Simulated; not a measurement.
C4H9BF2Si at 2 levels of theory: results, times and hardware

C4H9BF2Si (SMILES BCCC=C[SiH](F)F) has 17 atoms, and is taken here as neutral and with spin multiplicity 1. A run at the r²SCAN-D4/def2-SVP level (161 basis functions) took 2.6 s, on 4 threads of an Arm Neoverse V1. Every run below took under ten seconds.

Neighbour distances include: Si–F 1.60 to 1.61 Å, Si–C 1.87 Å, C–C 1.33 to 1.54 Å, B–C 1.57 Å. Single points, computed with an electronic-structure code. Each run used 4 threads of an Arm Neoverse V1.

Method     Basis                     Energy (hartree)  Wall time  Notes
r²SCAN-D4  def2-SVP (161 functions)  −671.33754        2.6 s      no search from other starts
HF         STO-3G (53 functions)     −660.92162        0.24 s

No cost ratio is given, since the runs differ in settings.

The r²SCAN-D4/def2-SVP run was launched with:
    dft run input.yaml --threads 4 --pin off --max-ram 7830MiB --events-out events.jsonl --progress --plain --runs-dir runs

Each time is the wall time of a single run on a shared host, where other jobs can slow it. The times of the program are those of a development build of December 2026. Unless noted, its times include a search for a lower state from other starts. The results hold for the settings shown, and need not be converged.
